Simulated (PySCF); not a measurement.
# C5H4NS at 3 levels of theory: results, times and hardware

C5H4NS (SMILES CC#CC([S-])C#N) has 11 atoms, and is taken here with a charge of −1 and with spin multiplicity 1. An NMR calculation at the PBE0 level (212 basis functions) took 51 s in PySCF, on 1 thread of an Arm Neoverse N1. Every run below took under a minute.

Neighbour distances: C–S 1.84 Å, C–N 1.15 Å, C–C 1.20 to 1.45 Å, C–H 1.09 to 1.10 Å. NMR calculations, computed with PySCF 2.14.0 (with in-house routines). Settings: density fitting. Hardware for each run: 1 thread of an Arm Neoverse N1.

| Method | Basis | Mean C shielding (ppm) | Mean H shielding (ppm) | HOMO–LUMO gap (eV) | Wall time | Notes |
| --- | --- | --- | --- | --- | --- | --- |
| B97-D | def2-SVPD (179 functions) | 133.9 | 29.23 | 2.62 | 45 s | also field gradients and a triplet excitation |
| B97-2 | pcseg-1 (122 functions) | 133.3 | 29.50 | 4.73 | 15 s |  |
| PBE0 | Sadlej pVTZ (212 functions) | 134.7 | 29.09 | 3.07 | 51 s | also field gradients and a triplet excitation |

No ratio to B97-D/def2-SVPD is drawn for B97-2/pcseg-1 or PBE0, since the runs differ in settings.

Each time is the wall time of a single run on a host shared with other jobs, which makes it rough. Results belong to these settings; their convergence is not shown here.
